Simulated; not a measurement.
# The cost of calculations on H2Br

H2Br has 3 atoms, and is taken here with a charge of −1 and with spin multiplicity 1. A geometry optimisation at the PBE0-D4/def2-TZVPD level (75 basis functions) finished in 2.8 s, on 2 threads of an Intel Xeon Platinum 8488C (Sapphire Rapids).

No bond of normal length joins Br, H and H, which come within 0.78 Å. Geometry optimisations, run with an electronic-structure code. Settings: def2-TZVPD (75 functions).

| Method | Energy (hartree) | Wall time | Hardware |
| --- | --- | --- | --- |
| PBE0-D4 | −2575.11161 | 2.8 s | 2 threads, Intel Xeon Platinum 8488C (Sapphire Rapids) |
| ωB97X-V | −2575.17723 | 24 s | 1 thread, Arm Neoverse V2 |

No cost ratio is given, since the runs differ in hardware and settings.

The PBE0-D4 run was launched with `dft run in.yaml --threads 2 --pin off --events-out ev --progress --plain --max-ram 5222MiB`.

Times are wall-clock times, each measured once on a host shared with other jobs, which makes it rough. The program was a development build of December 2026, and later builds may differ in speed. Unless noted, its times include a search for a lower state from other starts. The results hold for the settings shown, and need not be converged.
